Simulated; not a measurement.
# Timings for BSi2H4F: HF and r²SCAN

BSi2H4F has 8 atoms, and is taken here as neutral and with spin multiplicity 1. A run at the r²SCAN-D4/def2-SVP level (84 basis functions) finished in 1.2 s, on 2 threads of an Arm Neoverse V2. Every run below took under ten seconds.

Neighbour distances: Si–F 1.63 Å, B–Si 1.95 to 1.99 Å, Si–H 1.48 Å, B–H 1.20 Å. Single points, run with an electronic-structure code. Each one ran with 2 threads of an Arm Neoverse V2.

| Method | Basis | Energy (hartree) | Wall time | Notes |
| --- | --- | --- | --- | --- |
| r²SCAN-D4 | def2-SVP (84 functions) | −705.63216 | 1.2 s | no search from other starts |
| HF | STO-3G (32 functions) | −695.86236 | 0.10 s |  |

No ratio is drawn from the two times, since the runs differ in settings.

The r²SCAN-D4/def2-SVP run was launched with `dft run input.yaml --threads 2 --pin off --max-ram 4350MiB --events-out events.jsonl --progress --plain --runs-dir runs`.

Times are wall-clock times, each measured once on a shared host, where other jobs can slow it. The program was a development build of December 2026, and later builds may differ in speed. Unless noted, its times include a search for a lower state from other starts. The results hold for the settings shown, and need not be converged.
